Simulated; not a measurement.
# ZnAlBSiNH5 at 2 levels of theory: results, times and hardware

ZnAlBSiNH5 has 10 atoms, and is taken here with a charge of +1 and with spin multiplicity 2. A run at the revPBE0/aug-cc-pVDZ level (204 basis functions) finished in 21 s, on 4 threads of an Intel Xeon Platinum 8175M (Skylake).

Neighbour distances include: Zn–B 2.00 Å, Al–Si 2.78 Å, Al–N 1.76 Å, B–Si 1.85 Å. Single points, computed with an electronic-structure code. Each run used 4 threads of an Intel Xeon Platinum 8175M (Skylake).

| Method | Basis | Energy (hartree) | Wall time | Notes |
| --- | --- | --- | --- | --- |
| B97M-V | 6-31G (81 functions) | −2392.69909 | 13 s | unrestricted; also forces |
| revPBE0 | aug-cc-pVDZ (204 functions) | −2393.38518 | 21 s | restricted open-shell; density fitting |

No ratio is drawn from the two times, since the runs differ in settings.

The revPBE0/aug-cc-pVDZ run was launched with `dft run in.yaml --threads 4 --pin off --events-out ev --progress --plain --max-ram 10444MiB`.

Times are wall-clock times, each measured once on a host shared with other jobs, which makes it rough. The times of the program are those of a development build of December 2026. Unless noted, its times include a search for a lower state from other starts. Results belong to these settings; their convergence is not shown here.
